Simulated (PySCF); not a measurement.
# How long does ωB97X take for C7H11Nd?

C7H11Nd has 19 atoms, and is taken here with a charge of −1 and with spin multiplicity 1. A run at the ωB97X level (184 basis functions) needed 57 s in PySCF, on 4 threads of an Intel Xeon at 2.5 GHz (Skylake/Cascade Lake), building on an earlier run. Every run below took under a minute.

Neighbour distances: Nd–C 2.73 to 3.04 Å, C–C 1.41 to 1.42 Å, C–H 1.09 to 1.11 Å. Single points with forces, run with PySCF 2.14.0. Settings: Nd lcecp-0-SVP with ECP50, C def2-SVP, H def2-SVP (184 functions); density fitting; 4 f electrons in the core, outside the multiplicity; started from an earlier run. Each run used 4 threads of an Intel Xeon at 2.5 GHz (Skylake/Cascade Lake).
- BP86: 45 s; energy −301.00169 hartree, HOMO–LUMO gap 2.17 eV
- ωB97X: 57 s; energy −300.88520 hartree, HOMO–LUMO gap 7.39 eV

No cost ratio is given, because of a start from an earlier run. The highest filled level lies above zero in at least one run, where the extra charge is then held only by the finite basis.

The ωB97X run was launched with `OMP_NUM_THREADS=4 python run.py`.

Times are wall-clock times, each measured once on a host shared with other jobs, which makes it rough. The results hold for the settings shown, and need not be converged.
